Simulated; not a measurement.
The cost of calculations on In64P65

The system is a supercell of composition In64P65 with a charge of +1 per cell. A run at the HSE06 level (129 atoms, 1×1×1 shifted k mesh) needed 2.8 min, on one NVIDIA GB200 GPU and 8 threads of an Arm Neoverse V2. Every run below took under five minutes.

Cell: 129 atoms, edges of 16.626 Å, angles of 60°, 25.19 Å³ per atom. Single point with forces, populations and analysis of states, run with an electronic-structure code. Settings: plane waves to 420 eV with PAW; a 1×1×1 shifted k mesh; no spin polarisation; symmetry off. HSE06 took 2.8 min on one NVIDIA GB200 GPU and 8 threads of an Arm Neoverse V2. Result: gap 1.85 eV, largest force 0.107 eV/Å.

Starting cell: 129 atoms, edges of 16.626 Å, angles of 60°, 25.19 Å³ per atom. Its atoms' positions may differ from those above. Relaxation of the atoms, computed with an electronic-structure code. Further output: populations. Settings: plane waves to 420 eV with PAW; a 1×1×1 shifted k mesh; no spin polarisation; symmetry off. PBEsol took 22 s on one NVIDIA GB200 GPU and 8 threads of an Arm Neoverse V2. Result: gap 1.14 eV.

The HSE06 run was launched with:
    dft run in.yaml --threads 8 --pin off --max-ram 118750MiB --runs-dir r --events-out ev --progress --plain --backend cuda --devices 0, --max-vram 170GiB

Times are wall-clock times, each measured once on a host shared with other jobs, which makes it rough. Other jobs may have used the GPU too. The program was a development build of December 2026, and later builds may differ in speed. Gaps lie between the cell's highest filled and lowest empty level on the k mesh. Results belong to these settings; their convergence is not shown here.
